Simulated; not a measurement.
# How long does MP2 take for Al4Si?

Al4Si has 5 atoms, and is taken here as neutral and with spin multiplicity 3, which need not be its ground state. A run at the MP2/def2-TZVP level (185 basis functions) needed 4.7 s, on 4 threads of an Arm Neoverse V1, building on an earlier run. Every run below took under a minute.

Neighbour distances: Al–Si 2.39 to 2.49 Å, Al–Al 2.57 to 2.69 Å. Single points, computed with an electronic-structure code. Settings: def2-TZVP (185 functions); unrestricted; no search from other starts; started from an earlier run. Hardware for each run: 4 threads of an Arm Neoverse V1.
- BLYP-D4: 3.6 s; energy −1259.22380 hartree
- PBE-D4: 3.8 s; energy −1258.52750 hartree
- r²SCAN-D4: 12 s; energy −1259.05147 hartree
- B3LYP-D4: 6.5 s; energy −1259.28304 hartree
- PBE0-D4: 6.5 s; energy −1258.62001 hartree
- MP2 (25 frozen orbitals): 4.7 s; energy −1256.88305 hartree, correlation energy −0.34882 hartree

No ratio to PBE-D4 is drawn for the higher levels, because of a start from an earlier run. ⟨S²⟩ of the unrestricted determinant reaches 2.71, against 2.00 for a pure spin state.

The MP2 run was launched with `dft run in.yaml --threads 4 --pin off --events-out ev --progress --plain --max-ram 4787MiB`.

Each time is the wall time of a single run on a shared host, where other jobs can slow it. The program was a development build of December 2026, and later builds may differ in speed. The results hold for the settings shown, and need not be converged.
